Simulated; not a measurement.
# How long does PBE0 take for Rb3H3?

Rb3H3 has 6 atoms, and is taken here as neutral and with spin multiplicity 1. A run at the PBE0-D4/def2-TZVP level (117 basis functions) took 1.9 s, on 4 threads of an Arm Neoverse V2. Every run below took under ten seconds.

Neighbour distances: Rb–Rb 5.09 to 5.25 Å, Rb–H 2.51 to 2.59 Å, H–H 0.75 Å. No bond of normal length joins Rb3H and H2, which come within 2.67 Å. Single points, run with an electronic-structure code. Settings: def2-TZVP (117 functions); core potential. Each run used 4 threads of an Arm Neoverse V2.

| Method | Energy (hartree) | HOMO–LUMO gap (eV) | Wall time | Notes |
| --- | --- | --- | --- | --- |
| PBE-D4 | −74.01967 | 0.13 | 1.8 s | no search from other starts; started from an earlier run |
| r²SCAN-D4 | −74.05620 | 0.11 | 3.3 s | no search from other starts; started from an earlier run |
| PBE0-D4 | −74.01549 | 0.50 | 1.9 s |  |

No ratio to PBE-D4 is drawn for r²SCAN-D4 or PBE0-D4, because of different settings or a start from an earlier run.

The PBE0-D4 run was launched with `dft run in.yaml --threads 4 --pin off --events-out ev --progress --plain --max-ram 3916MiB`.

Times are wall-clock times, each measured once on a host shared with other jobs, which makes it rough. The program was a development build of December 2026, and later builds may differ in speed. Unless noted, its times include a search for a lower state from other starts. The results hold for the settings shown, and need not be converged.
